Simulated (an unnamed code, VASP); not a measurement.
# Ti2B: results and run times by method

The system is a crystal of composition Ti2B. A relaxation of cell and atoms at the r²SCAN level (3 atoms, 6×6×6 k mesh) needed 51 s in the unnamed code, on 1 thread of an Arm Neoverse V1.

Starting cell: 3 atoms, space group P6/mmm, edges of 3.400, 3.400 and 3.671 Å, angles of 90°, 90° and 120°, 12.25 Å³ per atom. Relaxation of cell and atoms, computed with the unnamed code. Settings: plane waves to 500 eV with PAW; a 6×6×6 k mesh; no spin polarisation. r²SCAN took 51 s on 1 thread of an Arm Neoverse V1. Result: relaxed volume 12.29 Å³/atom, no gap.

Starting cell: 6 atoms, space group P6mm, edges of 4.247, 4.247 and 4.971 Å, angles of 90°, 90° and 120°, 12.94 Å³ per atom. Relaxation of cell and atoms, computed with VASP 6.6.1. Settings: plane waves to 600 eV with PAW (B, Ti_sv); a 6×6×4 k mesh; no spin polarisation; PBE. Result: relaxed volume 14.10 Å³/atom, no gap.

The r²SCAN run was launched with `dft run input.yaml --threads 1 --pin off --max-ram 3072MiB --backend cpu --events-out ev --progress --plain --runs-dir out`.

Each time is the wall time of a single run on a shared host, where other jobs can slow it. The unnamed code was a development build of December 2026, and later builds may differ in speed. The results hold for the settings shown, and need not be converged.
